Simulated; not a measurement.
# HfHSCl3 at 2 levels of theory: results, times and hardware

HfHSCl3 has 6 atoms, and is taken here with a charge of +1 and with spin multiplicity 2. A run at the PBE0/def2-TZVPD level (236 basis functions) needed 38 s, on 2 threads of an Arm Neoverse V2. Every run below took under a minute.

Neighbour distances: Hf–Cl 2.33 Å, Hf–S 2.42 Å, S–H 1.36 Å. Single point, computed with an electronic-structure code. Settings: def2-TZVPD (236 functions); unrestricted; core potential. PBE0 took 38 s on 2 threads of an Arm Neoverse V2. Result: energy −1826.79007 hartree.

Another geometry was used too. Neighbour distances: Hf–Cl 2.30 to 2.37 Å, Hf–S 2.37 Å, S–H 1.36 Å. The geometry need not be a minimum. Single point with forces, computed with an electronic-structure code. Settings: def2-SVP (109 functions); unrestricted; scalar-relativistic; core potential. SVWN5 took 3.6 s on 4 threads of an Intel Xeon Platinum 8259CL (Cascade Lake). Result: energy −1825.54732 hartree.

The PBE0/def2-TZVPD run was launched with `dft run input.yaml --threads 2 --pin off --max-ram 5220MiB --events-out events.jsonl --progress --plain --runs-dir runs`.

Each time is the wall time of a single run on a shared host, where other jobs can slow it. The times of the program are those of a development build of December 2026. Unless noted, its times include a search for a lower state from other starts. The results hold for the settings shown, and need not be converged.
